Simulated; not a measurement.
# How long does r²SCAN take for Rb2CuF6?

The system is a crystal of composition Rb2CuF6. A relaxation of cell and atoms at the r²SCAN level (9 atoms, 8×8×8 k mesh) finished in 11 min, on 1 thread of an Arm Neoverse N1.

Starting cell: 9 atoms, space group Fm-3m, edges of 6.106 Å, angles of 60°, 17.89 Å³ per atom. Relaxations of cell and atoms, computed with an electronic-structure code. Further output: populations. Settings: an 8×8×8 k mesh; spin-polarised.
- PBE (plane waves to 420 eV with PAW): 1.9 min on 1 thread of an Arm Neoverse V1; relaxed volume 18.17 Å³/atom, no gap, net moment 1.00 μB
- r²SCAN (plane waves to 500 eV with PAW): 11 min on 1 thread of an Arm Neoverse N1; relaxed volume 16.55 Å³/atom, no gap, net moment 1.00 μB

No cost ratio is given, since the runs differ in hardware and settings.

The r²SCAN run was launched with `dft run input.yaml --threads 1 --pin off --max-ram 2560MiB --backend cpu --events-out ev --progress --plain --runs-dir out`.

Each time is the wall time of a single run on a host shared with other jobs, which makes it rough. The times of the program are those of a development build of December 2026. With spin, its times can include a search for a lower state. Some runs may not have reached the lowest state. Results belong to these settings; their convergence is not shown here.
